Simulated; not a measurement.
# What PBE and RPA@PBE cost for AlSiH2

AlSiH2 has 4 atoms, and is taken here as neutral and with spin multiplicity 6, which need not be its ground state. A run at the RPA@PBE/cc-pVTZ level (96 basis functions) needed 14 s, on one NVIDIA H100 GPU and 2 threads of an AMD EPYC 7R13 (Zen 3). Every run below took under a minute.

Neighbour distances: Al–Si 2.41 Å, Al–H 1.58 Å. Single points, run with an electronic-structure code. Settings: unrestricted.

| Method | Basis | Energy (hartree) | Correlation energy (hartree) | Wall time | Hardware | Notes |
| --- | --- | --- | --- | --- | --- | --- |
| BLYP | 6-31G (30 functions) | −532.72957 | – | 4.2 s | 1 thread, Arm Neoverse V1 |  |
| PBE | 6-31G (30 functions) | −532.45368 | – | 4.1 s | 1 thread, Arm Neoverse V1 |  |
| r²SCAN | 6-31G (30 functions) | −532.68979 | – | 9.0 s | 1 thread, Arm Neoverse V1 |  |
| HF | 6-31G (30 functions) | −531.66437 | – | 0.54 s | 1 thread, Arm Neoverse V1 |  |
| B3LYP | 6-31G (30 functions) | −532.77008 | – | 1.6 s | 1 thread, Arm Neoverse V1 |  |
| PBE0 | 6-31G (30 functions) | −532.50174 | – | 1.3 s | 1 thread, Arm Neoverse V1 |  |
| ωB97M-V | 6-31G (30 functions) | −532.67455 | – | 7.0 s | 1 thread, Arm Neoverse V1 |  |
| B2PLYP | 6-31G (30 functions) | −532.45312 | – | 1.7 s | 1 thread, Arm Neoverse V1 | 10 frozen orbitals |
| RPA@PBE | 6-31G (30 functions) | −531.79472 | −0.14561 | 6.0 s | 1 thread, Arm Neoverse V1 | 10 frozen orbitals |
| RPA@PBE | cc-pVTZ (96 functions) | −532.05597 | −0.33275 | 14 s | 1 × NVIDIA H100 + 2 threads, AMD EPYC 7R13 (Zen 3) | 10 frozen orbitals |
| CCSD(T) | 6-31G (30 functions) | −531.73816 | −0.07379 | 1.8 s | 1 thread, Arm Neoverse V1 | 10 frozen orbitals |
| CCSDT(Q) | 6-31G (30 functions) | −531.73886 | −0.07448 | 5.0 s | 1 thread, Arm Neoverse V1 | 10 frozen orbitals |

No ratio to PBE/6-31G is drawn for the higher levels, because of different hardware or settings or searches for a lower state. CCSDT(Q)/6-31G lies 0.70 millihartree below CCSD(T)/6-31G. A busy host probably lengthened the run of RPA@PBE/cc-pVTZ.

The RPA@PBE/cc-pVTZ run was launched with `dft run in.yaml --threads 2 --pin off --events-out ev --progress --plain --max-ram 15360MiB --backend cuda --devices 0, --max-vram 18GiB`.

Each time is the wall time of a single run on a host shared with other jobs, which makes it rough. Other jobs may have used the GPU too. The program was a development build of December 2026, and later builds may differ in speed. Unless noted, its times include a search for a lower state from other starts. The results hold for the settings shown, and need not be converged.
